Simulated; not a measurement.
Al2N: results and run times by method

Al2N has 3 atoms, and is taken here as neutral and with spin multiplicity 2. A run at the RPA@PBE/cc-pVTZ level (98 basis functions) needed 13 s, on one NVIDIA H100 GPU and 2 threads of an AMD EPYC 7R13 (Zen 3).

Neighbour distances: Al–N 1.71 Å. Single points, computed with an electronic-structure code.

Method   Basis                   Energy (hartree)  Correlation energy (hartree)  Wall time  Hardware                                            Notes
PBE      cc-pVTZ (98 functions)  −539.29168        –                             4.5 s      1 × NVIDIA H100 + 2 threads, AMD EPYC 7R13 (Zen 3)  unrestricted
r²SCAN   cc-pVTZ (98 functions)  −539.53609        –                             7.0 s      1 × NVIDIA H100 + 2 threads, AMD EPYC 7R13 (Zen 3)  unrestricted
HF       cc-pVTZ (98 functions)  −538.29780        –                             14 s       1 thread, AMD EPYC 7R13 (Zen 3)                     unrestricted
B3LYP    cc-pVTZ (98 functions)  −539.66326        –                             3.5 s      1 × NVIDIA H100 + 2 threads, AMD EPYC 7R13 (Zen 3)  unrestricted
PBE0     cc-pVTZ (98 functions)  −539.32372        –                             2.6 s      1 × NVIDIA H100 + 2 threads, AMD EPYC 7R13 (Zen 3)  unrestricted
ωB97M-V  cc-pVTZ (98 functions)  −539.57450        –                             4.6 s      1 × NVIDIA H100 + 2 threads, AMD EPYC 7R13 (Zen 3)  unrestricted
B2PLYP   cc-pVTZ (98 functions)  −539.35390        –                             3.7 s      1 × NVIDIA H100 + 2 threads, AMD EPYC 7R13 (Zen 3)  11 frozen orbitals; unrestricted
MP2      cc-pVDZ (50 functions)  −538.46247        −0.21475                      9.0 s      1 thread, Intel Xeon Platinum 8375C (Ice Lake)      11 frozen orbitals; restricted open-shell; also forces
RPA@PBE  cc-pVTZ (98 functions)  −538.79668        −0.54071                      13 s       1 × NVIDIA H100 + 2 threads, AMD EPYC 7R13 (Zen 3)  11 frozen orbitals; unrestricted

No ratio to PBE/cc-pVTZ is drawn for the higher levels, because of different hardware or settings or searches for a lower state. ⟨S²⟩ of the unrestricted determinant reaches 1.14, against 0.75 for a pure spin state.

Neighbour distances at the start: Al–N 1.71 Å. Geometry optimisations, run with an electronic-structure code. Settings: unrestricted.

Method     Basis                       Energy (hartree)  Correlation energy (hartree)  Wall time  Hardware                                                 Notes
PBE-D4     def2-TZVPP (115 functions)  −539.29868        –                             60 s       2 threads, Intel Xeon at 2.5 GHz (Skylake/Cascade Lake)
r²SCAN-D4  def2-TZVPP (115 functions)  −539.53531        –                             97 s       2 threads, Intel Xeon at 2.5 GHz (Skylake/Cascade Lake)
B3LYP-D4   def2-TZVPP (115 functions)  −539.67273        –                             27 s       2 threads, Intel Xeon at 2.5 GHz (Skylake/Cascade Lake)
B2PLYP     def2-TZVPP (115 functions)  −539.35230        –                             94 s       2 threads, Intel Xeon at 2.5 GHz (Skylake/Cascade Lake)  11 frozen orbitals
MP2        def2-TZVPP (115 functions)  −538.56234        −0.26294                      47 s       2 threads, Arm Neoverse V2                               11 frozen orbitals
CCSD(T)    cc-pV(T+d)Z                 −538.61988        −0.31229                      6.8 min    4 threads, Arm Neoverse N1                               11 frozen orbitals

No ratio to PBE-D4/def2-TZVPP is drawn for the higher levels, because of different hardware or settings or possibly different numbers of steps. ⟨S²⟩ of the unrestricted determinant reaches 0.96, against 0.75 for a pure spin state. The T1 diagnostic reaches 0.095, so coupled cluster is less dependable here than usual.

The RPA@PBE/cc-pVTZ run was launched with:
    dft run in.yaml --threads 2 --pin off --events-out ev --progress --plain --max-ram 24576MiB --backend cuda --devices 0, --max-vram 18GiB

Each time is the wall time of a single run on a host shared with other jobs, which makes it rough. Other jobs may have used the GPU too. The program was a development build of December 2026, and later builds may differ in speed. Unless noted, its times include a search for a lower state from other starts. The results hold for the settings shown, and need not be converged.
